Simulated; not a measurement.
# CuAlGeH3F at 2 levels of theory: results, times and hardware

CuAlGeH3F (SMILES [F][AlH][GeH+][CuH-]) has 7 atoms, and is taken here as neutral and with spin multiplicity 1. A run at the r²SCAN-D4/def2-SVP level (110 basis functions) finished in 2.0 s, on 2 threads of an Intel Xeon Platinum 8488C (Sapphire Rapids).

Neighbour distances include: Cu–Ge 2.36 Å, Al–Ge 2.46 Å, Al–F 1.65 Å, Ge–H 1.60 Å. Single points, run with an electronic-structure code. Each one ran with 2 threads of an Intel Xeon Platinum 8488C (Sapphire Rapids).

| Method | Basis | Energy (hartree) | HOMO–LUMO gap (eV) | Wall time | Notes |
| --- | --- | --- | --- | --- | --- |
| r²SCAN-D4 | def2-SVP (110 functions) | −4060.87795 | 1.05 | 2.0 s | no search from other starts |
| HF | STO-3G (53 functions) | −4010.88217 | – | 4.2 s |  |

No cost ratio is given, since the runs differ in settings.

The r²SCAN-D4/def2-SVP run was launched with `dft run input.yaml --threads 2 --pin off --max-ram 4350MiB --events-out events.jsonl --progress --plain --runs-dir runs`.

Times are wall-clock times, each measured once on a shared host, where other jobs can slow it. The times of the program are those of a development build of December 2026. Unless noted, its times include a search for a lower state from other starts. The results hold for the settings shown, and need not be converged.
